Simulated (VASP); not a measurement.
# Ba2LaReF6 at 2 levels of theory: results, times and hardware

The system is a crystal of composition Ba2LaReF6. A run at the r²SCAN level (10 atoms, 5×5×5 k mesh) finished in 19 min in VASP, with 1 MPI rank on an AMD EPYC 7R43 (Zen 3).

Cell: 10 atoms, space group Fm-3m, edges of 6.285 Å, angles of 60°, 17.56 Å³ per atom. Single point, computed with VASP 6.6.1. Settings: plane waves to 600 eV with PAW (Ba_sv, F, La, Re); a 4×4×4 k mesh; no spin polarisation. PBEsol took 2.5 min with 1 MPI rank on an AMD EPYC 9R14 (Zen 4). Result: no gap, pressure 6.4 GPa.

Another cell: 10 atoms, space group Fm-3m, edges of 6.344 Å, angles of 60°, 18.05 Å³ per atom. Single point with forces, stress and fields on a grid, run with VASP 6.6.1. Settings: plane waves to 520 eV with PAW (Ba_sv, F, La, Re); a 5×5×5 k mesh; no spin polarisation. r²SCAN took 19 min with 1 MPI rank on an AMD EPYC 7R43 (Zen 3). Result: no gap, pressure 5.2 GPa, largest force 0.119 eV/Å.

The time of r²SCAN includes a first step with PBE, which took 7.3 min.

Each step of the r²SCAN run was launched with `mpirun -np 1 vasp_std > vasp.out`.

Times are wall-clock times, each measured once on a shared host, where other jobs can slow it. The results hold for the settings shown, and need not be converged.
